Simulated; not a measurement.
How long does r²SCAN take for CH2LiO2?

CH2LiO2 has 6 atoms, and is taken here as neutral and with spin multiplicity 2. A run at the r²SCAN-D4/def2-SVP level (61 basis functions) finished in 1.6 s, on 2 threads of an Arm Neoverse V2.

Neighbour distances include: C–O 1.19 to 1.35 Å, Li–O 1.90 to 1.97 Å, Li–C 2.22 Å, O–H 0.96 Å. Single points, run with an electronic-structure code. Settings: unrestricted. Each one ran with 2 threads of an Arm Neoverse V2.

Method     Basis                    Energy (hartree)  Wall time  Notes
r²SCAN-D4  def2-SVP (61 functions)  −196.93712        1.6 s      no search from other starts
HF         STO-3G (22 functions)    −193.53590        0.12 s

No cost ratio is given, since the runs differ in settings.

The r²SCAN-D4/def2-SVP run was launched with:
    dft run input.yaml --threads 2 --pin off --max-ram 4350MiB --events-out events.jsonl --progress --plain --runs-dir runs

Times are wall-clock times, each measured once on a shared host, where other jobs can slow it. The times of the program are those of a development build of December 2026. Unless noted, its times include a search for a lower state from other starts. Results belong to these settings; their convergence is not shown here.
